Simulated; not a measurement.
# How long does CCSD(T) take for C2H6Cl2HfO2?

C2H6Cl2HfO2 has 13 atoms, and is taken here as neutral and with spin multiplicity 1. A run at the CCSD(T)/def2-TZVPP level (348 basis functions) needed 14 s, on one NVIDIA H100 GPU and 2 threads of an AMD EPYC 7R13 (Zen 3). Every run below took under a minute.

Neighbour distances include: Hf–Cl 2.35 to 2.37 Å, Hf–O 1.90 to 2.17 Å, Hf–C 2.47 to 2.76 Å, C–O 1.47 Å. The geometry comes from a search for a transition state. Single points, computed with an electronic-structure code. Settings: core potential. Hardware for each run: one NVIDIA H100 GPU and 2 threads of an AMD EPYC 7R13 (Zen 3).

| Method | Basis | Energy (hartree) | Correlation energy (hartree) | HOMO–LUMO gap (eV) | Wall time | Notes |
| --- | --- | --- | --- | --- | --- | --- |
| LDA | def2-TZVPP (348 functions) | −1194.11500 | – | – | 2.8 s |  |
| PBE-D4 | def2-TZVPP (348 functions) | −1198.39590 | – | – | 4.7 s |  |
| B97M-V | def2-TZVPP (348 functions) | −1198.73193 | – | – | 8.0 s |  |
| r²SCAN-D4 | def2-TZVPP (348 functions) | −1198.85548 | – | – | 6.5 s |  |
| B3LYP-D4 | def2-TZVPP (348 functions) | −1199.06654 | – | – | 8.5 s |  |
| PBE0-D4 | def2-TZVPP (348 functions) | −1198.43964 | – | 6.40 | 5.5 s |  |
| ωB97M-V | def2-TZVPP (348 functions) | −1198.79423 | – | – | 23 s |  |
| PBE-QIDH | def2-TZVPP (348 functions) | −1198.15711 | – | – | 4.3 s | 14 frozen orbitals |
| MP2 | def2-QZVPP (629 functions) | −1197.46819 | −1.71243 | – | 24 s | 14 frozen orbitals |
| RPA@PBE | def2-TZVPP (348 functions) | −1198.05300 | −2.43504 | – | 4.7 s | 14 frozen orbitals |
| CCSD(T) | def2-TZVPP (348 functions) | −1197.39090 | −1.67137 | – | 14 s | 14 frozen orbitals |

No ratio to PBE-D4/def2-TZVPP is drawn for the higher levels, because of different settings or a GPU on a shared host.

The CCSD(T)/def2-TZVPP run was launched with `dft run in.yaml --threads 2 --pin off --events-out ev --progress --plain --max-ram 32768MiB --backend cuda --devices 0, --max-vram 18GiB`.

Each time is the wall time of a single run on a shared host, where other jobs can slow it. Other jobs may have used the GPU too. The times of the program are those of a development build of December 2026. Unless noted, its times include a search for a lower state from other starts. Results belong to these settings; their convergence is not shown here.
